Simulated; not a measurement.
# How long does r²SCAN take for C2H5AlGe?

C2H5AlGe has 9 atoms, and is taken here as neutral and with spin multiplicity 1. A run at the r²SCAN-D4/def2-SVP level (103 basis functions) needed 3.3 s, on 2 threads of an Intel Xeon at 2.5 GHz (Skylake/Cascade Lake). Every run below took under ten seconds.

Neighbour distances include: Al–Ge 2.64 Å, Ge–C 1.94 to 2.08 Å, Al–C 2.18 Å, C–C 1.34 Å. Single points, run with an electronic-structure code. Each run used 2 threads of an Intel Xeon at 2.5 GHz (Skylake/Cascade Lake).

| Method | Basis | Energy (hartree) | HOMO–LUMO gap (eV) | Wall time | Notes |
| --- | --- | --- | --- | --- | --- |
| r²SCAN-D4 | def2-SVP (103 functions) | −2398.07889 | 3.82 | 3.3 s | no search from other starts |
| HF | STO-3G (42 functions) | −2368.32785 | – | 0.61 s |  |

No cost ratio is given, since the runs differ in settings.

The r²SCAN-D4/def2-SVP run was launched with `dft run input.yaml --threads 2 --pin off --max-ram 4350MiB --events-out events.jsonl --progress --plain --runs-dir runs`.

Each time is the wall time of a single run on a host shared with other jobs, which makes it rough. The times of the program are those of a development build of December 2026. Unless noted, its times include a search for a lower state from other starts. The results hold for the settings shown, and need not be converged.
